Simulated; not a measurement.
# CH2O: results and run times by method

CH2O has 4 atoms, and is taken here as neutral and with spin multiplicity 1. A run at the CCSD(T)/def2-TZVPP level (90 basis functions) took 1.2 s, on 2 threads of an Intel Xeon Platinum 8488C (Sapphire Rapids). Every run below took under ten seconds.

Neighbour distances: C–O 1.30 Å, O–H 0.97 Å, C–H 1.12 Å. The geometry need not be a minimum. Single points, run with an electronic-structure code. Each run used 2 threads of an Intel Xeon Platinum 8488C (Sapphire Rapids).

| Method | Basis | Energy (hartree) | Correlation energy (hartree) | HOMO–LUMO gap (eV) | Wall time | Notes |
| --- | --- | --- | --- | --- | --- | --- |
| BLYP-D4 | def2-TZVPP (90 functions) | −114.44612 | – | – | 0.35 s |  |
| PBE-D4 | def2-TZVPP (90 functions) | −114.33503 | – | – | 0.35 s |  |
| B97M-V | def2-TZVPP (90 functions) | −114.44304 | – | – | 0.90 s |  |
| r²SCAN-D4 | def2-TZVPP (90 functions) | −114.40071 | – | – | 0.55 s |  |
| HF | STO-3G (12 functions) | −112.27665 | – | – | 0.05 s |  |
| B3LYP-D4 | def2-TZVPP (90 functions) | −114.47261 | – | – | 0.35 s |  |
| PBE0-D4 | def2-TZVPP (90 functions) | −114.33570 | – | 4.94 | 0.35 s |  |
| ωB97M-V | def2-TZVPP (90 functions) | −114.42888 | – | – | 0.95 s |  |
| PBE-QIDH | def2-TZVPP (90 functions) | −114.31610 | – | – | 0.55 s | 2 frozen orbitals |
| MP2 | def2-QZVPP (174 functions) | −114.25645 | −0.41007 | – | 1.5 s | 2 frozen orbitals |
| RPA@PBE | def2-TZVPP (90 functions) | −114.44003 | −0.62205 | – | 0.60 s | 2 frozen orbitals |
| CCSD(T) | def2-TZVPP (90 functions) | −114.25542 | −0.41426 | – | 1.2 s | 2 frozen orbitals |

No ratio to PBE-D4/def2-TZVPP is drawn for the higher levels, because of different settings or a very short run.

The CCSD(T)/def2-TZVPP run was launched with `dft run in.yaml --threads 2 --pin off --events-out ev --progress --plain --max-ram 4352MiB`.

Each time is the wall time of a single run on a host shared with other jobs, which makes it rough. The program was a development build of December 2026, and later builds may differ in speed. Unless noted, its times include a search for a lower state from other starts. The results hold for the settings shown, and need not be converged.
